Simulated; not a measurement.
# Timings for Ga49N47: PBE, HSE06 and more

The system is a supercell of composition Ga49N47 with a charge of −2 per cell. A run at the HSE06 level (96 atoms, 1×1×1 shifted k mesh) finished in 49 s, on one NVIDIA H100 GPU and 4 threads of an AMD EPYC 7R13 (Zen 3), building on an earlier run. Every run below took under a minute.

Cell: 96 atoms, edges of 11.150, 11.150 and 10.487 Å, angles of 90°, 90° and 120°, 11.76 Å³ per atom. Single points with forces, run with an electronic-structure code. Settings: a 1×1×1 shifted k mesh; no spin polarisation. Each one ran with one NVIDIA H100 GPU and 4 threads of an AMD EPYC 7R13 (Zen 3).

| Method | Basis | Gap (eV) | Largest force (eV/Å) | Wall time | Notes |
| --- | --- | --- | --- | --- | --- |
| PBE | PAW (an earlier set), 420 eV | 1.37 | 0.012 | 3.3 s | started from an earlier run |
| r²SCAN | PAW (an earlier set), 500 eV | 1.64 | 0.166 | 6.3 s |  |
| HSE06 | PAW (an earlier set), 420 eV | 2.21 | 0.102 | 49 s | started from an earlier run; also populations and analysis of states |

No ratio to PBE is drawn for r²SCAN or HSE06, since the runs differ in settings. The gap is 0.84 eV wider with HSE06 than with PBE.

Times are wall-clock times, each measured once on a shared host, where other jobs can slow it. Other jobs may have used the GPU too. The times of the program are those of a development build of December 2026. Gaps lie between the cell's highest filled and lowest empty level on the k mesh. Results belong to these settings; their convergence is not shown here.
